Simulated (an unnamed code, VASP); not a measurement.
# Timings for WCu2S4: PBE and r²SCAN

The system is a slab of composition WCu2S4. A run at the r²SCAN level (7 atoms, 3×4×1 k mesh) finished in 44 min in VASP, with 1 MPI rank on an Intel Xeon.

Cell: 7 atoms, edges of 5.414, 5.414 and 15.580 Å, angles of 90°. Single point with forces and analysis of states, computed with the unnamed code. Settings: plane waves to 420 eV with PAW; a 12×12×1 k mesh; no spin polarisation. PBE result: gap 1.61 eV, largest force 0.336 eV/Å.

Another structure of this composition: 7 atoms, edges of 6.549, 5.472 and 14.010 Å, angles of 90°, 90° and 63.2°. Single point with forces, stress and populations, computed with VASP 6.6.1. Settings: plane waves to 580 eV with PAW (Cu, S, W_sv); a 3×4×1 k mesh; spin-polarised. r²SCAN took 44 min with 1 MPI rank on an Intel Xeon. Result: gap 0.40 eV, largest force 3.139 eV/Å, net moment 2.00 μB.

The forces show that the atoms are well away from equilibrium. The time of r²SCAN includes a first step with PBE, which took 13 min.

Each step of the r²SCAN run was launched with `mpirun -np 1 vasp_std > vasp.out`.

Times are wall-clock times, each measured once on a shared host, where other jobs can slow it. The unnamed code was a development build of December 2026. Gaps lie between the cell's highest filled and lowest empty level on the k mesh. Results belong to these settings; their convergence is not shown here.
